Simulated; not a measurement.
Timings for La15GaO24: PBE, HSE06 and more

The system is a supercell of composition La15GaO24 with a charge of +1 per cell. A run at the HSE06 level (40 atoms, 1×1×1 shifted k mesh) needed 11 min, on 8 threads of an Arm Neoverse V2, building on an earlier run.

Cell: 40 atoms, edges of 7.881, 7.881 and 12.376 Å, angles of 90°, 90° and 120°, 16.64 Å³ per atom. Single points with forces, run with an electronic-structure code. Settings: a 1×1×1 shifted k mesh; spin-polarised; total moment held. Each one ran with 8 threads of an Arm Neoverse V2.

Method  Basis                         Gap (eV)  Largest force (eV/Å)  Net moment (μB)  Wall time  Notes
PBE     PAW (an earlier set), 550 eV  0.15      0.043                 1.00             25 s
r²SCAN  PAW (an earlier set), 500 eV  0.19      0.357                 1.00             38 s
HSE06   PAW (an earlier set), 420 eV  0.61      0.396                 1.00             11 min     started from an earlier run; also populations, field gradients and analysis of states

No ratio to PBE is drawn for r²SCAN or HSE06, since the runs differ in settings. At one k point in this cell, the results of HSE06 may be off.

The HSE06 run was launched with:
    dft run input.yaml --threads 8 --pin off --max-ram 18841MiB --backend cpu --events-out ev --progress --plain --runs-dir out

Each time is the wall time of a single run on a host shared with other jobs, which makes it rough. The times of the program are those of a development build of December 2026. With spin, its times can include a search for a lower state. Gaps lie between the cell's highest filled and lowest empty level on the k mesh. The 1×1×1 mesh is coarse, and a denser one would cost more. Results belong to these settings; their convergence is not shown here.
